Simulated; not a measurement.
# CH4AlClO at 2 levels of theory: results, times and hardware

CH4AlClO (SMILES [OH][AlH][CH2]Cl) has 8 atoms, and is taken here as neutral and with spin multiplicity 1. A geometry optimisation at the PBE0/def2-SVP level (84 basis functions) finished in 41 s, on 1 thread of an Arm Neoverse V1. Every run below took under a minute.

Neighbour distances at the start include: C–Cl 1.70 Å, Al–O 1.80 Å, Al–C 1.98 Å, Al–H 1.60 Å. Geometry optimisations, computed with an electronic-structure code.

| Method | Basis | Energy (hartree) | Dipole (D) | Wall time | Hardware |
| --- | --- | --- | --- | --- | --- |
| PBE-D4 | 6-31G* (76 functions) | −817.91058 | 2.72 | 30 s | 1 thread, Intel Xeon at 2.7 GHz |
| PBE0 | def2-SVP (84 functions) | −817.70677 | 1.01 | 41 s | 1 thread, Arm Neoverse V1 |

No ratio is drawn from the two times, since the runs differ in hardware and settings.

The PBE0/def2-SVP run was launched with `dft run input.yaml --threads 1 --pin off --max-ram 2048MiB --backend cpu --events-out ev --progress --plain --runs-dir out`.

Each time is the wall time of a single run on a host shared with other jobs, which makes it rough. The program was a development build of December 2026, and later builds may differ in speed. Unless noted, its times include a search for a lower state from other starts. The results hold for the settings shown, and need not be converged.
